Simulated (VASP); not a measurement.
# The cost of calculations on BaSrHfZrO6

The system is a crystal of composition BaSrHfZrO6. A run at the r²SCAN level (10 atoms, 6×6×6 k mesh) needed 11 min in VASP, with 1 MPI rank on an AMD EPYC (Zen 5).

Cell: 10 atoms, space group F-43m, edges of 5.942 Å, angles of 60°, 14.83 Å³ per atom. Single points with forces and stress, computed with VASP 6.6.1. Settings: a 6×6×6 k mesh; no spin polarisation. Each one ran with 1 MPI rank on an AMD EPYC (Zen 5).
- PBE (plane waves to 600 eV with PAW (Ba_sv, Hf_pv, O, Sr_sv, Zr_sv); also fields on a grid): 2.2 min; gap 3.37 eV, pressure −1.5 GPa, largest force 0.207 eV/Å
- r²SCAN (plane waves to 660 eV with PAW (Ba_sv, Hf_pv, O, Sr_sv, Zr_sv)): 11 min; gap 3.89 eV, pressure −4.8 GPa, largest force 0.110 eV/Å

No cost ratio is given, since the runs differ in settings. The time of r²SCAN includes a first step with PBE, which took 2.9 min.

Each step of the r²SCAN run was launched with `mpirun -np 1 vasp_std > vasp.out`.

Each time is the wall time of a single run on a host shared with other jobs, which makes it rough. Gaps are read on the k mesh, which can miss the band edges. The results hold for the settings shown, and need not be converged.
